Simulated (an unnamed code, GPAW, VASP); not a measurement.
# SnTe: results and run times by method

The system is a crystal of composition SnTe. A run at the G₀W₀@PBE level (2 atoms, 4×4×4 k mesh) finished in 46 min in VASP, with 1 MPI rank on an AMD EPYC 9R45 (Zen 5).

Cell: 2 atoms, space group F-43m, edges of 5.107 Å, angles of 60°, 47.09 Å³ per atom. Single points, computed with VASP 6.6.1. Settings: no spin polarisation.

| Method | Basis | k mesh | Gap (eV) | Pressure (GPa) | Wall time | Hardware | Notes |
| --- | --- | --- | --- | --- | --- | --- | --- |
| PBE | PAW (Sn_d_GW, Te_GW), 500 eV | 4×4×4 | 0.09 | −0.2 | 10 s | 1 MPI rank, Intel Xeon 6975P-C (Granite Rapids) |  |
| PBEsol | PAW (Sn_d, Te), 520 eV | 4×4×4 | 0.05 | −1.7 | 8.1 s | 1 MPI rank, Intel Xeon 6975P-C (Granite Rapids) |  |
| r²SCAN | PAW (Sn_d, Te), 520 eV | 4×4×4 | 0.16 | −0.8 | 30 s | 1 MPI rank, Intel Xeon 6975P-C (Granite Rapids) |  |
| HF | PAW (Sn_d, Te), 520 eV | 4×4×4 | 4.17 | 1.0 | 34 min | 1 MPI rank, AMD EPYC 7R43 (Zen 3) |  |
| B3LYP | PAW (Sn_d, Te), 520 eV | 4×4×4 | 0.86 | 0.8 | 14 min | 1 MPI rank, AMD EPYC 9R45 (Zen 5) |  |
| HSE06 | PAW (Sn_d, Te), 520 eV | 4×4×4 | 0.37 | −0.7 | 13 min | 1 MPI rank, Intel Xeon 6975P-C (Granite Rapids) |  |
| HSE06 | PAW (Sn_d, Te), 520 eV | 6×6×6 | 0.58 | −0.6 | 56 min | 2 MPI ranks, Intel Xeon Platinum 8259CL (Cascade Lake) |  |
| r²SCAN0 | PAW (Sn_d, Te), 520 eV | 4×4×4 | 1.02 | −1.1 | 12 min | 1 MPI rank, Intel Xeon 6975P-C (Granite Rapids) |  |
| G₀W₀@PBE | PAW (Sn_d_GW, Te_GW), 520 eV | 4×4×4 | 0.40 | – | 46 min | 1 MPI rank, AMD EPYC 9R45 (Zen 5) | 575 bands; screening to 260 eV; PRECFOCK = Fast |
| QSGW₀@PBE | PAW (Sn_d_GW, Te_GW), 450 eV | 3×3×3 | 1.34 | – | 29 min | 1 MPI rank, Intel Xeon Platinum 8259CL (Cascade Lake) | 240 bands; screening to 150 eV; 4 iterations; PRECFOCK = Fast |
| evGW₀@PBE | PAW (Sn_d_GW, Te_GW), 500 eV | 3×3×3 | 1.38 | – | 58 min | 1 MPI rank, AMD EPYC 7R43 (Zen 3) | 614 bands; screening to 200 eV; 4 iterations; PRECFOCK = Fast |

No ratio to PBE is drawn for the higher levels, since the runs differ in hardware or settings. The gap is 0.81 eV wider with B3LYP than with PBEsol. The 0.40 eV of G₀W₀@PBE is a quasiparticle gap; its starting point has 0.09 eV. The times of r²SCAN, HF, B3LYP, HSE06 (4×4×4 mesh), HSE06 (6×6×6 mesh) and r²SCAN0 include a first step with PBE, which took 7.1 s, 15 s, 13 s, 7.3 s, 17 s and 8.9 s. Of the 58 min for evGW₀@PBE, the GW step itself took 53 min. A busy host probably lengthened the runs of HSE06 (4×4×4 mesh) and r²SCAN0.

The starting cell is the same as above. Relaxations of cell and atoms, computed with the unnamed code. Settings: no spin polarisation.

| Method | Basis | k mesh | Relaxed volume (Å³/atom) | Gap (eV) | Hardware | Notes |
| --- | --- | --- | --- | --- | --- | --- |
| PBE | PAW, 420 eV | 7×7×7 | 46.99 | 0.33 | 2 threads, Arm Neoverse V2 |  |
| r²SCAN | PAW, 500 eV | 7×7×7 | 46.01 | 0.34 | 2 threads, Arm Neoverse V1 | also fields on a grid |
| HF | PAW, 420 eV | 4×4×4 | 51.60 | 4.48 | 1 × NVIDIA H100 + 2 threads, AMD EPYC 7R13 (Zen 3) | also fields on a grid |
| PBE0 | PAW, 420 eV | 4×4×4 | 46.03 | 0.88 | 1 × NVIDIA H100 + 2 threads, AMD EPYC 7R13 (Zen 3) | also fields on a grid |

No ratio to PBE is drawn for r²SCAN or PBE0, since the runs differ in hardware and settings.

The cell is the same as at the start above. Single points, computed with GPAW 26.7.0. Settings: no spin polarisation.

| Method | Basis | k mesh | Gap (eV) | Hardware | Notes |
| --- | --- | --- | --- | --- | --- |
| PBE | PAW, 450 eV | 5×5×5 | 0.41 | 1 thread, Intel Xeon at 2.7 GHz | also stress |
| r²SCAN | PAW, 500 eV | 5×5×5 | 0.49 | 1 thread, Arm Neoverse V2 | also stress |
| G₀W₀@PBE | PAW, 450 eV | 4×4×4 | 0.26 | 1 thread, AMD EPYC 7571 | screening to 120 eV, extrapolated; plasmon pole |

No ratio to PBE is drawn for r²SCAN or G₀W₀@PBE, since the runs differ in hardware and settings. The 0.26 eV of G₀W₀@PBE is a quasiparticle gap; its starting point has 0.09 eV.

Each step of the G₀W₀@PBE (VASP) run was launched with `mpirun -np 1 vasp_std > vasp.out`.

Times are wall-clock times, each measured once on a shared host, where other jobs can slow it. The unnamed code was a development build of December 2026. Gaps are read on the k mesh, which can miss the band edges. Results belong to these settings; their convergence is not shown here.
